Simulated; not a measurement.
# How long does HSE06 take for KBiO3?

The system is a crystal of composition KBiO3. A run at the HSE06 level (5 atoms, 4×4×4 k mesh) finished in 23 s, on 4 threads of an Arm Neoverse N1. Every run below took under a minute.

Cell: 5 atoms, space group Pm-3m, edges of 4.200 Å, angles of 90°, 14.81 Å³ per atom. Single points with forces and stress, computed with an electronic-structure code. Settings: plane waves to 420 eV with PAW; a 4×4×4 k mesh; no spin polarisation. Each run used 4 threads of an Arm Neoverse N1.

| Method | Gap (eV) | Pressure (GPa) | Wall time |
| --- | --- | --- | --- |
| PBE | none | 5.4 | 1.1 s |
| HSE06 | none | −3.4 | 23 s |

With matching settings and hardware, HSE06 took about 22 times as long as PBE.

The HSE06 run was launched with `dft run input.yaml --threads 4 --pin off --max-ram 4608MiB --backend cpu --events-out ev --progress --plain --runs-dir out`.

Each time is the wall time of a single run on a shared host, where other jobs can slow it. The times of the program are those of a development build of December 2026. The results hold for the settings shown, and need not be converged.
